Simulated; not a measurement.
# The cost of calculations on HgF

The system is a crystal of composition HgF. A relaxation of cell and atoms at the r²SCAN+rVV10 level (4 atoms, 6×6×4 k mesh) took 17 s, on 2 threads of an Arm Neoverse V2.

Starting cell: 4 atoms, space group P6_3/mmc, edges of 4.220, 4.220 and 5.210 Å, angles of 90°, 90° and 120°, 20.08 Å³ per atom. Relaxation of cell and atoms, computed with an electronic-structure code. Settings: plane waves to 500 eV with PAW; a 6×6×4 k mesh; no spin polarisation. r²SCAN+rVV10 took 17 s on 2 threads of an Arm Neoverse V2. Result: relaxed volume 19.89 Å³/atom, no gap.

Starting cell: 8 atoms, space group P1, edges of 4.221, 8.421 and 5.216 Å, angles of 89.8°, 90.5° and 120.5°, 19.97 Å³ per atom. Relaxation of cell and atoms, computed with an electronic-structure code. Settings: plane waves to 420 eV with PAW; a 6×6×4 k mesh; no spin polarisation. PBEsol took 17 min on 2 threads of an Arm Neoverse V2. Result: relaxed volume 18.41 Å³/atom, gap 1.70 eV.

The r²SCAN+rVV10 run was launched with `dft run input.yaml --threads 2 --pin off --max-ram 2211MiB --backend cpu --events-out ev --progress --plain --runs-dir out`.

Times are wall-clock times, each measured once on a host shared with other jobs, which makes it rough. The program was a development build of December 2026, and later builds may differ in speed. Gaps are read on the k mesh, which can miss the band edges. The results hold for the settings shown, and need not be converged.
